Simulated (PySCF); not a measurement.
Timings for C3H9B2ClO: KT2 and PBE0

C3H9B2ClO (SMILES CCCBOBCl) has 16 atoms, and is taken here as neutral and with spin multiplicity 1. A run at the PBE0/def2-SVP level (147 basis functions) took 6.2 s in PySCF, on 1 thread of an Arm Neoverse V1. Every run below took under a minute.

Neighbour distances include: B–Cl 1.74 Å, B–O 1.29 to 1.31 Å, C–C 1.52 to 1.53 Å, B–C 1.60 Å. Single point, computed with PySCF 2.14.0 (with in-house routines). Settings: def2-SVP (147 functions); density fitting; continuum solvent, acetone. PBE0 took 6.2 s on 1 thread of an Arm Neoverse V1. Result: energy −704.21726 hartree, HOMO–LUMO gap 7.91 eV, dipole 1.66 D.

The geometry is the same as above. NMR calculation, computed with PySCF 2.14.0 (with in-house routines). Settings: pcSseg-1 (171 functions); density fitting; continuum solvent, acetone. KT2 took 14 s on 1 thread of an Arm Neoverse V1. Result: mean C shielding 159.4 ppm, mean H shielding 29.34 ppm, HOMO–LUMO gap 5.55 eV.

Times are wall-clock times, each measured once on a shared host, where other jobs can slow it. Results belong to these settings; their convergence is not shown here.
